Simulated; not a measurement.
# C2H3BF3N at 11 levels of theory: results, times and hardware

C2H3BF3N (SMILES CC#[N+][B-](F)(F)F) has 10 atoms, and is taken here as neutral and with spin multiplicity 1. A run at the CCSD(T)/def2-TZVPP level (259 basis functions) finished in 6.0 min, on 4 threads of an Arm Neoverse V2. Every run below took under ten minutes.

Neighbour distances include: B–F 1.35 Å, C–N 1.14 Å, C–C 1.44 Å, B–N 1.76 Å. Single points, computed with an electronic-structure code. Each one ran with 4 threads of an Arm Neoverse V2.

| Method | Basis | Energy (hartree) | Correlation energy (hartree) | HOMO–LUMO gap (eV) | Dipole (D) | Wall time | Notes |
| --- | --- | --- | --- | --- | --- | --- | --- |
| LDA | def2-TZVPP (259 functions) | −454.18635 | – | 6.16 | – | 1.1 s |  |
| BLYP-D4 | def2-TZVPP (259 functions) | −457.46184 | – | 6.22 | – | 2.0 s |  |
| B97M-V | def2-TZVPP (259 functions) | −457.42212 | – | 7.20 | – | 8.0 s |  |
| r²SCAN-D4 | def2-TZVPP (259 functions) | −457.31222 | – | 6.93 | 8.64 | 4.7 s | also forces |
| BHLYP-D4 | def2-TZVPP (259 functions) | −457.33850 | – | 12.73 | – | 3.0 s |  |
| HSE06-D4 | def2-TZVPP (259 functions) | −457.02842 | – | 8.60 | – | 3.2 s |  |
| PBE0-D4 | def2-TZVPP (259 functions) | −457.04940 | – | 9.40 | – | 2.9 s |  |
| B2PLYP | def2-TZVPP (259 functions) | −457.24275 | – | – | – | 4.6 s | 7 frozen orbitals |
| MP2 | def2-QZVPP (489 functions) | −456.81342 | −1.46837 | – | – | 25 s | 7 frozen orbitals |
| RPA@PBE | def2-TZVPP (259 functions) | −457.31224 | −2.06490 | – | – | 6.0 s | 7 frozen orbitals |
| CCSD(T) | def2-TZVPP (259 functions) | −456.74487 | −1.41948 | – | – | 6.0 min | 7 frozen orbitals |

With matching settings and hardware, B2PLYP/def2-TZVPP took about 4.0 times as long as LDA/def2-TZVPP, RPA@PBE/def2-TZVPP about 5.2 times and CCSD(T)/def2-TZVPP about 310 times. No ratio to LDA/def2-TZVPP is drawn for r²SCAN-D4/def2-TZVPP or MP2/def2-QZVPP, since the runs differ in settings.

The CCSD(T)/def2-TZVPP run was launched with `dft run in.yaml --threads 4 --pin off --events-out ev --progress --plain --max-ram 10444MiB`.

Times are wall-clock times, each measured once on a host shared with other jobs, which makes it rough. The program was a development build of December 2026, and later builds may differ in speed. Unless noted, its times include a search for a lower state from other starts. Results belong to these settings; their convergence is not shown here.
